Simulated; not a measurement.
# Timings for HgPb2O2Cl2: PBE, HSE06 and more

The system is a crystal of composition HgPb2O2Cl2. A run at the HSE06 level (7 atoms, 4×4×2 k mesh) finished in 57 s, on 4 threads of an Intel Xeon 6975P-C (Granite Rapids). Every run below took under five minutes.

Cell: 7 atoms, space group C2/m, edges of 6.178, 6.178 and 7.839 Å, angles of 121.2°, 121.2° and 36.9°, 21.50 Å³ per atom. Single points with forces, stress and bands on a path, run with an electronic-structure code. Settings: no spin polarisation. Each run used 4 threads of an Intel Xeon 6975P-C (Granite Rapids).
- PBE (plane waves to 420 eV with PAW; 8×8×4 mesh): 5.5 s; gap 2.25 eV, pressure 3.5 GPa, largest force 0.301 eV/Å
- r²SCAN (plane waves to 500 eV with PAW; 8×8×4 mesh): 9.4 s; gap 2.64 eV, pressure 1.2 GPa, largest force 0.011 eV/Å
- HSE06 (plane waves to 420 eV with PAW; 4×4×2 mesh): 57 s; gap 3.18 eV, pressure 1.3 GPa, largest force 0.138 eV/Å
- PBE0 (plane waves to 420 eV with PAW; 4×4×2 mesh): 53 s; gap 3.87 eV, pressure 1.2 GPa, largest force 0.141 eV/Å

No ratio to PBE is drawn for r²SCAN, HSE06 or PBE0, since the runs differ in settings.

Starting cell: 7 atoms, space group C2/m, edges of 6.217, 6.217 and 7.817 Å, angles of 120.7°, 120.7° and 37°, 21.88 Å³ per atom. Relaxation of cell and atoms, computed with an electronic-structure code. Settings: plane waves to 500 eV with PAW; a 6×6×4 k mesh; no spin polarisation. r²SCAN+rVV10 took 83 s on 4 threads of an Intel Xeon 6975P-C (Granite Rapids). Result: relaxed volume 21.50 Å³/atom, gap 2.59 eV.

The HSE06 run was launched with `dft run input.yaml --threads 4 --pin off --max-ram 5529MiB --backend cpu --events-out ev --progress --plain --runs-dir out`.

Times are wall-clock times, each measured once on a host shared with other jobs, which makes it rough. The times of the program are those of a development build of December 2026. Gaps are read on the k mesh, which can miss the band edges. Results belong to these settings; their convergence is not shown here.
